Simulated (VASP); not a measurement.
What LDA and r²SCAN cost for RuS

The system is a crystal of composition RuS. A run at the r²SCAN level (4 atoms, 11×11×7 k mesh) took 6.5 min in VASP, with 1 MPI rank on an Intel Xeon. Every run below took under ten minutes.

Cell: 4 atoms, space group P6_3/mmc, edges of 3.470, 3.470 and 5.257 Å, angles of 90°, 90° and 60°, 13.70 Å³ per atom. Single point with forces and stress, computed with VASP 6.6.1. Settings: plane waves to 500 eV with PAW (Ru_pv, S); an 11×11×7 k mesh; no spin polarisation. LDA took 2.3 min with 1 MPI rank on an Intel Xeon. Result: no gap, pressure 1.7 GPa.

Another cell: 4 atoms, space group P6_3/mmc, edges of 3.600, 3.600 and 5.171 Å, angles of 90°, 90° and 60°, 14.51 Å³ per atom. Single point with forces and stress, computed with VASP 6.6.1. Settings: plane waves to 550 eV with PAW (Ru_pv, S); an 11×11×7 k mesh; no spin polarisation. r²SCAN took 6.5 min with 1 MPI rank on an Intel Xeon. Result: no gap, pressure 1.9 GPa.

The time of r²SCAN includes a first step with PBE, which took 1.7 min.

Each step of the r²SCAN run was launched with:
    mpirun -np 1 vasp_std > vasp.out

Each time is the wall time of a single run on a shared host, where other jobs can slow it. Results belong to these settings; their convergence is not shown here.
